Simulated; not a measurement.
# What HF and r²SCAN cost for C2H4Na

C2H4Na has 7 atoms, and is taken here as neutral and with spin multiplicity 2. A run at the r²SCAN-D4/def2-SVP level (63 basis functions) took 5.4 s, on 1 thread of an AMD EPYC (Zen 3).

Neighbour distances: Na–C 2.97 Å, C–C 1.23 Å, C–H 1.06 Å. No bond of normal length joins C2H2Na, H and H, which come within 0.79 Å. Single points, computed with an electronic-structure code. Settings: unrestricted. Each one ran with 1 thread of an AMD EPYC (Zen 3).
- r²SCAN-D4 (def2-SVP, 63 functions; no search from other starts): 5.4 s; energy −240.55761 hartree
- HF (STO-3G, 23 functions): 0.47 s; energy −236.65861 hartree

No ratio is drawn from the two times, since the runs differ in settings.

The r²SCAN-D4/def2-SVP run was launched with `dft run input.yaml --threads 1 --pin off --max-ram 2610MiB --events-out events.jsonl --progress --plain --runs-dir runs`.

Each time is the wall time of a single run on a shared host, where other jobs can slow it. The program was a development build of December 2026, and later builds may differ in speed. Unless noted, its times include a search for a lower state from other starts. Results belong to these settings; their convergence is not shown here.
